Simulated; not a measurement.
# Au4H5 at 8 levels of theory: results, times and hardware

Au4H5 has 9 atoms, and is taken here with a charge of −1 and with spin multiplicity 1. A run at the RPA@PBE/def2-TZVPD level (217 basis functions) finished in 16 s, on 4 threads of an Intel Xeon at 2.5 GHz, building on an earlier run.

Neighbour distances: Au–Au 2.75 to 2.78 Å, Au–H 1.60 to 1.79 Å. Single points, computed with an electronic-structure code. Settings: def2-TZVPD (217 functions); no search from other starts; core potential; started from an earlier run. Each one ran with 4 threads of an Intel Xeon at 2.5 GHz.

| Method | Energy (hartree) | Correlation energy (hartree) | HOMO–LUMO gap (eV) | Wall time | Notes |
| --- | --- | --- | --- | --- | --- |
| LDA | −545.36903 | – | 3.58 | 2.9 s |  |
| PBE-D4 | −546.32447 | – | 3.60 | 4.9 s |  |
| r²SCAN-D4 | −546.39848 | – | 4.00 | 12 s | also forces |
| HSE06-D4 | −546.12832 | – | 4.50 | 9.5 s |  |
| PBE0-D4 | −546.13175 | – | 5.23 | 8.6 s |  |
| ωB97M-V | −545.76669 | – | 8.72 | 24 s |  |
| MP2 | −544.09230 | −1.90410 | – | 9.5 s | no frozen orbitals |
| RPA@PBE | −544.54195 | −2.45437 | – | 16 s | no frozen orbitals |

No ratio to PBE-D4 is drawn for the higher levels, because of different settings or a start from an earlier run.

The RPA@PBE run was launched with `dft run in.yaml --threads 4 --pin off --events-out ev --progress --plain --max-ram 3916MiB`.

Each time is the wall time of a single run on a host shared with other jobs, which makes it rough. The program was a development build of December 2026, and later builds may differ in speed. Results belong to these settings; their convergence is not shown here.
